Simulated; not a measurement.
# Timings for Si2HBrCl: HF and r²SCAN

Si2HBrCl has 5 atoms, and is taken here with a charge of +1 and with spin multiplicity 1. A run at the r²SCAN-D4/def2-SVP level (91 basis functions) needed 1.9 s, on 2 threads of an Intel Xeon Platinum 8375C (Ice Lake). Every run below took under ten seconds.

Neighbour distances: Si–Cl 1.97 Å, Si–Si 2.20 Å, Br–H 1.39 Å. No bond of normal length joins HBr and Si2Cl, which come within 3.55 Å. Single points, computed with an electronic-structure code. Hardware for each run: 2 threads of an Intel Xeon Platinum 8375C (Ice Lake).

| Method | Basis | Energy (hartree) | Wall time | Notes |
| --- | --- | --- | --- | --- |
| r²SCAN-D4 | def2-SVP (91 functions) | −3612.82730 | 1.9 s | no search from other starts |
| HF | STO-3G (46 functions) | −3570.71487 | 0.61 s |  |

No cost ratio is given, since the runs differ in settings.

The r²SCAN-D4/def2-SVP run was launched with `dft run input.yaml --threads 2 --pin off --max-ram 4350MiB --events-out events.jsonl --progress --plain --runs-dir runs`.

Times are wall-clock times, each measured once on a shared host, where other jobs can slow it. The times of the program are those of a development build of December 2026. Unless noted, its times include a search for a lower state from other starts. The results hold for the settings shown, and need not be converged.
